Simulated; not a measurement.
# C2H5NO2 at 11 levels of theory: results, times and hardware

C2H5NO2 (SMILES COC(=N)O) has 10 atoms, and is taken here as neutral and with spin multiplicity 1. A run at the CCSD(T)/def2-TZVPP level (225 basis functions) took 76 s, on 4 threads of an Arm Neoverse V2. Every run below took under five minutes.

Neighbour distances include: C–O 1.33 to 1.41 Å, C–N 1.26 Å, O–H 0.96 Å, N–H 1.01 Å. Single points, computed with an electronic-structure code. Hardware for each run: 4 threads of an Arm Neoverse V2.

| Method | Basis | Energy (hartree) | Correlation energy (hartree) | HOMO–LUMO gap (eV) | Dipole (D) | Wall time | Notes |
| --- | --- | --- | --- | --- | --- | --- | --- |
| LDA | def2-TZVPP (225 functions) | −282.29742 | – | 6.58 | – | 0.75 s |  |
| BLYP-D4 | def2-TZVPP (225 functions) | −284.47433 | – | 6.39 | – | 1.3 s |  |
| B97M-V | def2-TZVPP (225 functions) | −284.47981 | – | 7.08 | – | 5.5 s |  |
| r²SCAN-D4 | def2-TZVPP (225 functions) | −284.38686 | – | 7.26 | 1.94 | 2.9 s | also forces |
| CAM-B3LYP-D4 | def2-TZVPP (225 functions) | −284.42696 | – | 10.97 | – | 1.8 s |  |
| HSE06-D4 | def2-TZVPP (225 functions) | −284.20905 | – | 8.02 | – | 1.7 s |  |
| PBE0-D4 | def2-TZVPP (225 functions) | −284.22321 | – | 8.80 | – | 1.5 s |  |
| B2PLYP | def2-TZVPP (225 functions) | −284.32479 | – | – | – | 3.0 s | 5 frozen orbitals |
| MP2 | def2-QZVPP (435 functions) | −284.02676 | −1.07776 | – | – | 12 s | 5 frozen orbitals |
| RPA@PBE | def2-TZVPP (225 functions) | −284.44474 | −1.56748 | – | – | 3.0 s | 5 frozen orbitals |
| CCSD(T) | def2-TZVPP (225 functions) | −284.00205 | −1.06614 | – | – | 76 s | 5 frozen orbitals |

On like hardware and at like settings, B2PLYP/def2-TZVPP took about 2.3 times as long as BLYP-D4/def2-TZVPP, RPA@PBE/def2-TZVPP about 2.3 times and CCSD(T)/def2-TZVPP about 58 times. No ratio to BLYP-D4/def2-TZVPP is drawn for r²SCAN-D4/def2-TZVPP or MP2/def2-QZVPP, since the runs differ in settings.

The CCSD(T)/def2-TZVPP run was launched with `dft run in.yaml --threads 4 --pin off --events-out ev --progress --plain --max-ram 10444MiB`.

Each time is the wall time of a single run on a host shared with other jobs, which makes it rough. The times of the program are those of a development build of December 2026. Unless noted, its times include a search for a lower state from other starts. Results belong to these settings; their convergence is not shown here.
